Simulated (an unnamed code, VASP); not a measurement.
# MgAg2Pb2: results and run times by method

The system is a crystal of composition MgAg2Pb2. A relaxation of cell and atoms at the r²SCAN level (5 atoms, 6×6×6 k mesh) finished in 5.7 min in the unnamed code, on 1 thread of an Arm Neoverse V2.

Starting cell: 5 atoms, space group I4/mmm, edges of 6.357 Å, angles of 139.6°, 139.6° and 58.5°, 21.38 Å³ per atom. Relaxation of cell and atoms, run with the unnamed code. Settings: plane waves to 500 eV with PAW; a 6×6×6 k mesh; no spin polarisation. r²SCAN took 5.7 min on 1 thread of an Arm Neoverse V2. Result: relaxed volume 24.74 Å³/atom, no gap.

Another cell: 5 atoms, space group I4/mmm, edges of 8.983 Å, angles of 155.9°, 155.9° and 34.3°, 24.13 Å³ per atom. Single point with forces and stress, run with VASP 6.6.1. Settings: plane waves to 600 eV with PAW (Ag, Mg, Pb_d); a 6×6×6 k mesh; no spin polarisation; PBEsol with 1 MPI rank on an Intel Xeon. Result: no gap, pressure −0.2 GPa.

The r²SCAN run was launched with `dft run input.yaml --threads 1 --pin off --max-ram 2560MiB --backend cpu --events-out ev --progress --plain --runs-dir out`.

Times are wall-clock times, each measured once on a host shared with other jobs, which makes it rough. The times of the unnamed code are those of a development build of December 2026. Results belong to these settings; their convergence is not shown here.
